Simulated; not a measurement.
Timings for C6H18P2Pd: PBE, MP2 and more

C6H18P2Pd has 27 atoms, and is taken here as neutral and with spin multiplicity 3, which need not be its ground state. A run at the MP2/def2-SVP level (241 basis functions) took 24 s, on 6 threads of an Intel Xeon at 2.5 GHz, building on an earlier run. Every run below took under five minutes.

Neighbour distances include: Pd–P 2.33 Å, C–P 1.83 to 1.86 Å, C–C 1.53 Å, Pd–H 1.67 Å. Single points, computed with an electronic-structure code. Settings: unrestricted; no search from other starts. Each one ran with 6 threads of an Intel Xeon at 2.5 GHz.

Method     Basis                      Energy (hartree)  Correlation energy (hartree)  Wall time  Notes
PBE-D4     def2-TZVP (408 functions)  −1049.58100       –                             23 s       core potential; started from an earlier run
r²SCAN-D4  def2-TZVP (408 functions)  −1050.04992       –                             38 s       core potential; started from an earlier run
HF         STO-3G (93 functions)      −5798.15038       –                             4.7 s
HSE06-D4   def2-TZVP (408 functions)  −1049.61107       –                             45 s       core potential; started from an earlier run
PBE0-D4    def2-TZVP (408 functions)  −1049.64358       –                             75 s       core potential; started from an earlier run
MP2        def2-SVP (241 functions)   −1047.25226       −1.55140                      24 s       16 frozen orbitals; core potential; started from an earlier run

No ratio to PBE-D4/def2-TZVP is drawn for the higher levels, because of different settings or a start from an earlier run.

The MP2/def2-SVP run was launched with:
    dft run in.yaml --threads 6 --pin off --events-out ev --progress --plain --max-ram 7833MiB

Each time is the wall time of a single run on a host shared with other jobs, which makes it rough. The program was a development build of December 2026, and later builds may differ in speed. The results hold for the settings shown, and need not be converged.
